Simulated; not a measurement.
Timings for C6H10: r²SCAN and PBE0

C6H10 (SMILES C=CC1CC1C) has 16 atoms, and is taken here as neutral and with spin multiplicity 3, which need not be its ground state. A run at the PBE0/def2-SVPD level (200 basis functions) finished in 13 s, on 2 threads of an Arm Neoverse V1. Every run below took under a minute.

Neighbour distances: C–C 1.34 to 1.52 Å, C–H 1.09 to 1.10 Å. Single point, run with an electronic-structure code. Settings: def2-SVPD (200 functions); unrestricted. PBE0 took 13 s on 2 threads of an Arm Neoverse V1. Result: energy −234.01568 hartree.

Another geometry was used too. Neighbour distances: C–C 1.32 to 1.51 Å, C–H 1.08 to 1.09 Å. Single point, run with an electronic-structure code. Settings: def2-SVP (134 functions); unrestricted; no search from other starts. r²SCAN-D4 took 7.2 s on 2 threads of an Arm Neoverse V1. Result: energy −234.13635 hartree.

The PBE0/def2-SVPD run was launched with:
    dft run input.yaml --threads 2 --pin off --max-ram 5220MiB --events-out events.jsonl --progress --plain --runs-dir runs

Each time is the wall time of a single run on a host shared with other jobs, which makes it rough. The program was a development build of December 2026, and later builds may differ in speed. Unless noted, its times include a search for a lower state from other starts. The results hold for the settings shown, and need not be converged.
